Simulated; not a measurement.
# How long does r²SCAN take for C2H3BeNaO?

C2H3BeNaO has 8 atoms, and is taken here as neutral and with spin multiplicity 1. A run at the r²SCAN-D4/def2-SVP level (81 basis functions) took 1.4 s, on 2 threads of an Arm Neoverse V1. Every run below took under ten seconds.

Neighbour distances include: Na–O 2.09 Å, Na–C 2.16 Å, Na–Be 3.10 Å, C–O 1.40 Å. Single points, computed with an electronic-structure code. Each one ran with 2 threads of an Arm Neoverse V1.

| Method | Basis | Energy (hartree) | Wall time | Notes |
| --- | --- | --- | --- | --- |
| r²SCAN-D4 | def2-SVP (81 functions) | −329.93466 | 1.4 s | no search from other starts |
| HF | STO-3G (32 functions) | −324.69359 | 0.22 s |  |

No cost ratio is given, since the runs differ in settings.

The r²SCAN-D4/def2-SVP run was launched with `dft run input.yaml --threads 2 --pin off --max-ram 4350MiB --events-out events.jsonl --progress --plain --runs-dir runs`.

Each time is the wall time of a single run on a shared host, where other jobs can slow it. The times of the program are those of a development build of December 2026. Unless noted, its times include a search for a lower state from other starts. Results belong to these settings; their convergence is not shown here.
